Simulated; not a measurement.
# What PBE and r²SCAN cost for LiPb

The system is a crystal of composition LiPb. A relaxation of cell and atoms at the r²SCAN level (2 atoms, 6×6×6 k mesh) needed 22 s, on 1 thread of an Arm Neoverse V1. Every run below took under a minute.

Starting cell: 2 atoms, space group F-43m, edges of 4.040 Å, angles of 60°, 23.31 Å³ per atom. Relaxations of cell and atoms, run with an electronic-structure code. Settings: a 6×6×6 k mesh; no spin polarisation.

| Method | Basis | Relaxed volume (Å³/atom) | Gap (eV) | Wall time | Hardware |
| --- | --- | --- | --- | --- | --- |
| PBE | PAW, 420 eV | 31.11 | none | 7.5 s | 1 thread, Intel Xeon Platinum 8488C (Sapphire Rapids) |
| r²SCAN | PAW, 500 eV | 30.13 | none | 22 s | 1 thread, Arm Neoverse V1 |

No cost ratio is given, since the runs differ in hardware and settings.

The r²SCAN run was launched with `dft run input.yaml --threads 1 --pin off --max-ram 3072MiB --backend cpu --events-out ev --progress --plain --runs-dir out`.

Each time is the wall time of a single run on a shared host, where other jobs can slow it. The program was a development build of December 2026, and later builds may differ in speed. Results belong to these settings; their convergence is not shown here.
